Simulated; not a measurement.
# CH2AlSiSn: results and run times by method

CH2AlSiSn (SMILES [CH]1=[Si]=[Sn-][AlH]1) has 6 atoms, and is taken here with a charge of −1 and with spin multiplicity 1. A run at the CCSD(T)/def2-SVPD level (116 basis functions) needed 14 s, on 2 threads of an Arm Neoverse V2.

Neighbour distances include: Sn–Si 2.72 Å, Al–Sn 2.62 Å, Si–C 1.83 Å, Al–C 1.95 Å. Single points, run with an electronic-structure code. Settings: core potential. Each run used 2 threads of an Arm Neoverse V2.

| Method | Basis | Energy (hartree) | Correlation energy (hartree) | Wall time | Notes |
| --- | --- | --- | --- | --- | --- |
| MP2 | def2-TZVPPD (223 functions) | −783.92161 | −0.68772 | 8.7 s | 15 frozen orbitals |
| CCSD(T) | def2-SVPD (116 functions) | −783.48430 | −0.47845 | 14 s | 15 frozen orbitals |

No ratio is drawn from the two times, since the runs differ in settings.

Another geometry was used too. Neighbour distances include: Sn–Si 2.56 Å, Al–Sn 2.52 Å, Si–C 1.83 Å, Al–C 1.94 Å. Single point, run with an electronic-structure code. Settings: def2-SVPD (116 functions); no search from other starts; core potential. r²SCAN-D4 took 3.0 s on 2 threads of an Arm Neoverse V2. Result: energy −785.35323 hartree, HOMO–LUMO gap 1.88 eV.

The CCSD(T)/def2-SVPD run was launched with `dft run input.yaml --threads 2 --pin off --max-ram 4350MiB --events-out events.jsonl --progress --plain --runs-dir runs`.

Each time is the wall time of a single run on a shared host, where other jobs can slow it. The times of the program are those of a development build of December 2026. Unless noted, its times include a search for a lower state from other starts. The results hold for the settings shown, and need not be converged.
